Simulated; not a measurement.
# The cost of calculations on C5H7NOSi

C5H7NOSi (SMILES N[SiH]1C=CC=C1C=O) has 15 atoms, and is taken here as neutral and with spin multiplicity 1. A run at the CCSD(T)/def2-SVP level (151 basis functions) finished in 87 s, on 2 threads of an Arm Neoverse V2. Every run below took under five minutes.

Neighbour distances include: Si–N 1.74 Å, Si–C 1.89 to 1.90 Å, C–O 1.23 Å, C–C 1.37 to 1.47 Å. Single points, run with an electronic-structure code. Hardware for each run: 2 threads of an Arm Neoverse V2.
- MP2 (def2-TZVPP, 357 functions; 12 frozen orbitals): 27 s; energy −613.12714 hartree, correlation energy −1.33941 hartree
- CCSD(T) (def2-SVP, 151 functions; 12 frozen orbitals): 87 s; energy −612.50115 hartree, correlation energy −1.18913 hartree

No ratio is drawn from the two times, since the runs differ in settings.

Another geometry was used too. Neighbour distances include: Si–N 1.72 Å, Si–C 1.89 to 1.90 Å, C–O 1.21 Å, C–C 1.34 to 1.45 Å. Single point, run with an electronic-structure code. Settings: def2-SVP (151 functions); no search from other starts. r²SCAN-D4 took 4.8 s on 2 threads of an Arm Neoverse V2. Result: energy −613.65859 hartree, HOMO–LUMO gap 2.71 eV.

The CCSD(T)/def2-SVP run was launched with `dft run input.yaml --threads 2 --pin off --max-ram 5220MiB --events-out events.jsonl --progress --plain --runs-dir runs`.

Times are wall-clock times, each measured once on a shared host, where other jobs can slow it. The times of the program are those of a development build of December 2026. Unless noted, its times include a search for a lower state from other starts. Results belong to these settings; their convergence is not shown here.
